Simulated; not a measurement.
Si46C48Bi2 at 2 levels of theory: results, times and hardware

The system is a supercell of composition Si46C48Bi2. A run at the HSE06 level (96 atoms, 1×1×1 shifted k mesh) took 65 s, on one NVIDIA H100 GPU and 2 threads of an AMD EPYC 7R13 (Zen 3). Every run below took under five minutes.

Cell: 96 atoms, edges of 9.234, 10.663 and 10.076 Å, angles of 90°, 10.33 Å³ per atom. Single points with forces, populations and analysis of states, computed with an electronic-structure code. Settings: a 1×1×1 shifted k mesh; no spin polarisation; symmetry off. Each run used one NVIDIA H100 GPU and 2 threads of an AMD EPYC 7R13 (Zen 3).

Method  Basis        Gap (eV)  Largest force (eV/Å)  Wall time  Notes
r²SCAN  PAW, 500 eV  0.14      0.184                 9.7 s      also fields on a grid
HSE06   PAW, 420 eV  –         0.224                 65 s

No ratio is drawn from the two times, since the runs differ in settings. At one k point in this cell, the results of HSE06 may be off.

The HSE06 run was launched with:
    dft run in.yaml --threads 2 --pin off --max-ram 19000MiB --runs-dir r --events-out ev --progress --plain --backend cuda --devices 0, --max-vram 18GiB

Times are wall-clock times, each measured once on a shared host, where other jobs can slow it. Other jobs may have used the GPU too. The times of the program are those of a development build of December 2026. Gaps lie between the cell's highest filled and lowest empty level on the k mesh. Results belong to these settings; their convergence is not shown here.
